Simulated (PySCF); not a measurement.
What PBE0 and B3LYP cost for C3H13PSi3

C3H13PSi3 (SMILES [SiH3]P([SiH3])[SiH2]C1CC1) has 20 atoms, and is taken here as neutral and with spin multiplicity 1. An NMR calculation at the B3LYP/pcSseg-1 level (212 basis functions) finished in 31 s in PySCF, on 1 thread of an Intel Xeon 6975P-C (Granite Rapids). Every run below took under a minute.

Neighbour distances include: Si–P 2.26 Å, Si–C 1.86 Å, C–C 1.49 to 1.51 Å, Si–H 1.49 to 1.50 Å. NMR calculations, computed with PySCF 2.14.0 (with in-house routines). Settings: pcSseg-1 (212 functions); density fitting. Each one ran with 1 thread of an Intel Xeon 6975P-C (Granite Rapids).

Method  Mean C shielding (ppm)  Mean H shielding (ppm)  HOMO–LUMO gap (eV)  Wall time  Notes
B3LYP   177.3                   28.78                   6.85                31 s
PBE0    183.2                   28.56                   7.33                32 s       continuum solvent, tetrahydrofuran

No cost ratio is given, since the runs differ in settings.

Times are wall-clock times, each measured once on a host shared with other jobs, which makes it rough. The results hold for the settings shown, and need not be converged.
